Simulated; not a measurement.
# Timings for C2HF2MgO: HF and r²SCAN

C2HF2MgO has 7 atoms, and is taken here with a charge of +1 and with spin multiplicity 1. A run at the r²SCAN-D4/def2-SVP level (93 basis functions) needed 1.6 s, on 2 threads of an Intel Xeon at 2.7 GHz.

Neighbour distances include: Mg–F 1.73 to 2.13 Å, C–F 1.32 Å, C–O 1.25 Å, C–C 1.21 Å. Single points, run with an electronic-structure code. Hardware for each run: 2 threads of an Intel Xeon at 2.7 GHz.

| Method | Basis | Energy (hartree) | Wall time | Notes |
| --- | --- | --- | --- | --- |
| r²SCAN-D4 | def2-SVP (93 functions) | −550.90958 | 1.6 s | no search from other starts |
| HF | STO-3G (35 functions) | −542.16956 | 0.21 s |  |

No cost ratio is given, since the runs differ in settings.

The r²SCAN-D4/def2-SVP run was launched with `dft run input.yaml --threads 2 --pin off --max-ram 4350MiB --events-out events.jsonl --progress --plain --runs-dir runs`.

Each time is the wall time of a single run on a host shared with other jobs, which makes it rough. The program was a development build of December 2026, and later builds may differ in speed. Unless noted, its times include a search for a lower state from other starts. The results hold for the settings shown, and need not be converged.
